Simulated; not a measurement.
# What PBE and HSE06 cost for La16HO24

The system is a supercell of composition La16HO24 with a charge of +1 per cell. A run at the HSE06 level (41 atoms, 1×1×1 shifted k mesh) needed 31 s, on one NVIDIA H100 GPU and 2 threads of an AMD EPYC 7R13 (Zen 3), building on an earlier run. Every run below took under a minute.

Cell: 41 atoms, edges of 7.881, 7.881 and 12.375 Å, angles of 90°, 90° and 120°, 16.23 Å³ per atom. Single points with forces, computed with an electronic-structure code. Settings: no spin polarisation. Each run used one NVIDIA H100 GPU and 2 threads of an AMD EPYC 7R13 (Zen 3).
- PBE (plane waves to 420 eV with PAW; 1×1×1 mesh; started from an earlier run): 12 s; gap 3.78 eV, largest force 0.281 eV/Å
- r²SCAN (plane waves to 500 eV with PAW; 1×1×1 shifted mesh): 18 s; gap 4.35 eV, largest force 0.494 eV/Å
- HSE06 (plane waves to 420 eV with PAW; 1×1×1 shifted mesh; started from an earlier run; also populations and analysis of states): 31 s; gap 5.44 eV, largest force 0.652 eV/Å

No ratio to PBE is drawn for r²SCAN or HSE06, since the runs differ in settings.

Each time is the wall time of a single run on a host shared with other jobs, which makes it rough. Other jobs may have used the GPU too. The program was a development build of December 2026, and later builds may differ in speed. Gaps lie between the cell's highest filled and lowest empty level on the k mesh. The 1×1×1 mesh is coarse, and a denser one would cost more. Results belong to these settings; their convergence is not shown here.
